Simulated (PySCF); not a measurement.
# What HCTH407 and PBE0 cost for C4H13AsSi

C4H13AsSi (SMILES CC(C)(C)[AsH][SiH3]) has 19 atoms, and is taken here as neutral and with spin multiplicity 1. An NMR calculation at the PBE0/pcSseg-1 level (198 basis functions) finished in 32 s in PySCF, on 1 thread of an AMD EPYC 9R14 (Zen 4). Every run below took under a minute.

Neighbour distances include: Si–As 2.32 Å, C–As 2.03 Å, C–C 1.52 to 1.53 Å, As–H 1.51 Å. NMR calculations, computed with PySCF 2.14.0 (with in-house routines). Settings: density fitting. Each one ran with 1 thread of an AMD EPYC 9R14 (Zen 4).
- HCTH407 (def2-SVP, 171 functions): 28 s; mean C shielding 157.4 ppm, mean H shielding 29.70 ppm, HOMO–LUMO gap 5.30 eV
- PBE0 (pcSseg-1, 198 functions; also field gradients): 32 s; mean C shielding 150.9 ppm, mean H shielding 29.58 ppm, HOMO–LUMO gap 7.05 eV

No cost ratio is given, since the runs differ in settings.

Times are wall-clock times, each measured once on a shared host, where other jobs can slow it. Results belong to these settings; their convergence is not shown here.
